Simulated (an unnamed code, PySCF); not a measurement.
# C5H7F3O at 4 levels of theory: results, times and hardware

C5H7F3O (SMILES FC(F)(F)C1CCCO1) has 16 atoms, and is taken here as neutral and with spin multiplicity 1. A run at the CCSD(T)/def2-SVP level (161 basis functions) finished in 80 s in the unnamed code, on 4 threads of an Arm Neoverse V1.

Neighbour distances: C–F 1.34 to 1.35 Å, C–O 1.41 to 1.43 Å, C–C 1.53 to 1.54 Å, C–H 1.10 to 1.11 Å. Single points, run with the unnamed code. Each one ran with 4 threads of an Arm Neoverse V1.

| Method | Basis | Energy (hartree) | Correlation energy (hartree) | Wall time | Notes |
| --- | --- | --- | --- | --- | --- |
| MP2 | def2-TZVPP (377 functions) | −568.64257 | −1.80432 | 12 s | 9 frozen orbitals |
| CCSD(T) | def2-SVP (161 functions) | −567.66755 | −1.50634 | 80 s | 9 frozen orbitals |

No cost ratio is given, since the runs differ in settings.

Another geometry was used too. Neighbour distances: C–F 1.34 to 1.35 Å, C–O 1.40 to 1.42 Å, C–C 1.53 to 1.54 Å, C–H 1.09 to 1.10 Å. TDDFT calculation with polarisability, computed with PySCF 2.14.0 (with in-house routines). Settings: def2-SVPD (248 functions); density fitting; PBE0 (6 singlets and 2 triplets). Result: lowest singlet excitation 7.30 eV, HOMO–LUMO gap 8.50 eV.

Another geometry was used too. Neighbour distances: C–F 1.34 to 1.35 Å, C–O 1.41 to 1.43 Å, C–C 1.53 to 1.54 Å, C–H 1.09 to 1.10 Å. Single point, run with the unnamed code. Settings: def2-SVP (161 functions); no search from other starts. r²SCAN-D4 took 2.3 s on 4 threads of an Arm Neoverse V1. Result: energy −568.79999 hartree.

The CCSD(T)/def2-SVP run was launched with `dft run input.yaml --threads 4 --pin off --max-ram 7830MiB --events-out events.jsonl --progress --plain --runs-dir runs`.

Each time is the wall time of a single run on a shared host, where other jobs can slow it. The unnamed code was a development build of December 2026, and later builds may differ in speed. Unless noted, its times include a search for a lower state from other starts. Results belong to these settings; their convergence is not shown here.
